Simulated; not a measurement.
# C5H13N2 at 3 levels of theory: results, times and hardware

C5H13N2 (SMILES CC1CC(N)C[NH2+]1) has 20 atoms, and is taken here with a charge of +1 and with spin multiplicity 1. A run at the CCSD(T)/def2-SVP level (163 basis functions) needed 77 s, on 2 threads of an Intel Xeon at 2.7 GHz.

Neighbour distances: C–N 1.46 to 1.52 Å, C–C 1.51 to 1.54 Å, N–H 1.02 to 1.04 Å, C–H 1.10 Å. Single points, run with an electronic-structure code. Hardware for each run: 2 threads of an Intel Xeon at 2.7 GHz.
- MP2 (def2-TZVPP, 399 functions; 7 frozen orbitals): 23 s; energy −307.00033 hartree, correlation energy −1.28067 hartree
- CCSD(T) (def2-SVP, 163 functions; 7 frozen orbitals): 77 s; energy −306.54160 hartree, correlation energy −1.15993 hartree

No cost ratio is given, since the runs differ in settings.

Another geometry was used too. Neighbour distances: C–N 1.46 to 1.51 Å, C–C 1.52 to 1.54 Å, N–H 1.01 to 1.04 Å, C–H 1.09 to 1.10 Å. Single point, run with an electronic-structure code. Settings: def2-SVP (163 functions); no search from other starts. r²SCAN-D4 took 3.9 s on 2 threads of an Intel Xeon at 2.7 GHz. Result: energy −307.22927 hartree, HOMO–LUMO gap 7.22 eV.

The CCSD(T)/def2-SVP run was launched with `dft run input.yaml --threads 2 --pin off --max-ram 5220MiB --events-out events.jsonl --progress --plain --runs-dir runs`.

Each time is the wall time of a single run on a shared host, where other jobs can slow it. The times of the program are those of a development build of December 2026. Unless noted, its times include a search for a lower state from other starts. Results belong to these settings; their convergence is not shown here.
